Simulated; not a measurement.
What PBE and HSE06 cost for WF

The system is a crystal of composition WF. A run at the HSE06 level (2 atoms, 6×6×6 k mesh) needed 3.0 min, on 2 threads of an Intel Xeon at 2.7 GHz. Every run below took under five minutes.

Cell: 2 atoms, space group R3m, edges of 5.309 Å, angles of 29.8°, 16.38 Å³ per atom. Single points with forces and stress, computed with an electronic-structure code. Settings: no spin polarisation.

Method  Basis        k mesh    Gap (eV)  Pressure (GPa)  Largest force (eV/Å)  Wall time  Hardware                                              Notes
PBE     PAW, 420 eV  6×6×6     none      −1.3            0.082                 1.0 s      2 threads, Intel Xeon Platinum 8259CL (Cascade Lake)
r²SCAN  PAW, 500 eV  11×11×11  none      −3.5            0.319                 13 s       2 threads, Arm Neoverse V1                            also bands on a path
HSE06   PAW, 420 eV  6×6×6     none      −6.7            0.582                 3.0 min    2 threads, Intel Xeon at 2.7 GHz                      also bands on a path and fields on a grid

No ratio to PBE is drawn for r²SCAN or HSE06, since the runs differ in hardware and settings.

The HSE06 run was launched with:
    dft run input.yaml --threads 2 --pin off --max-ram 5632MiB --backend cpu --events-out ev --progress --plain --runs-dir out

Each time is the wall time of a single run on a shared host, where other jobs can slow it. The times of the program are those of a development build of December 2026. Results belong to these settings; their convergence is not shown here.
